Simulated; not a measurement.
# What PBE and PBE0 cost for C10BrCo3O9

C10BrCo3O9 has 23 atoms, and is taken here with a charge of +1 and with spin multiplicity 2. A run at the PBE0-D4/def2-TZVP level (772 basis functions) finished in 19 s, on one NVIDIA H100 GPU and 2 threads of an AMD EPYC 7R13 (Zen 3), building on an earlier run. Every run below took under a minute.

Neighbour distances: Co–Co 2.43 to 2.49 Å, C–Br 1.84 Å, Co–C 1.79 to 2.04 Å, C–O 1.15 to 1.16 Å. Single points, computed with an electronic-structure code. Settings: def2-TZVP (772 functions); unrestricted; no search from other starts; density fitting; started from an earlier run. Each run used one NVIDIA H100 GPU and 2 threads of an AMD EPYC 7R13 (Zen 3).

| Method | Energy (hartree) | Wall time |
| --- | --- | --- |
| PBE-D4 | −7778.97218 | 11 s |
| PBE0-D4 | −7778.77427 | 19 s |

No cost ratio is given, because of a start from an earlier run.

The PBE0-D4 run was launched with `dft run in.yaml --threads 2 --pin off --events-out ev --progress --plain --max-ram 22528MiB --backend cuda --devices 0, --max-vram 18GiB`.

Times are wall-clock times, each measured once on a shared host, where other jobs can slow it. Other jobs may have used the GPU too. The times of the program are those of a development build of December 2026. The results hold for the settings shown, and need not be converged.
